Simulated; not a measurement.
# What PBE and PBE0 cost for C10H30Si4

C10H30Si4 has 44 atoms, and is taken here with a charge of +1 and with spin multiplicity 2. A run at the PBE0-D4/def2-TZVP level (638 basis functions) finished in 25 s, on one NVIDIA H100 GPU and 2 threads of an AMD EPYC 7R13 (Zen 3). Every run below took under a minute.

Neighbour distances: Si–Si 2.36 Å, Si–C 1.90 to 1.91 Å, C–H 1.11 Å. Single points, run with an electronic-structure code. Settings: def2-TZVP (638 functions); unrestricted; no search from other starts; density fitting. Each one ran with one NVIDIA H100 GPU and 2 threads of an AMD EPYC 7R13 (Zen 3).
- PBE-D4 (started from an earlier run): 14 s; energy −1556.00402 hartree
- PBE0-D4: 25 s; energy −1556.18894 hartree

No cost ratio is given, since the runs differ in settings. A busy host probably lengthened the runs of PBE-D4 and PBE0-D4.

The PBE0-D4 run was launched with `dft run in.yaml --threads 2 --pin off --events-out ev --progress --plain --max-ram 32768MiB --backend cuda --devices 0, --max-vram 18GiB`.

Times are wall-clock times, each measured once on a host shared with other jobs, which makes it rough. Other jobs may have used the GPU too. The program was a development build of December 2026, and later builds may differ in speed. The results hold for the settings shown, and need not be converged.
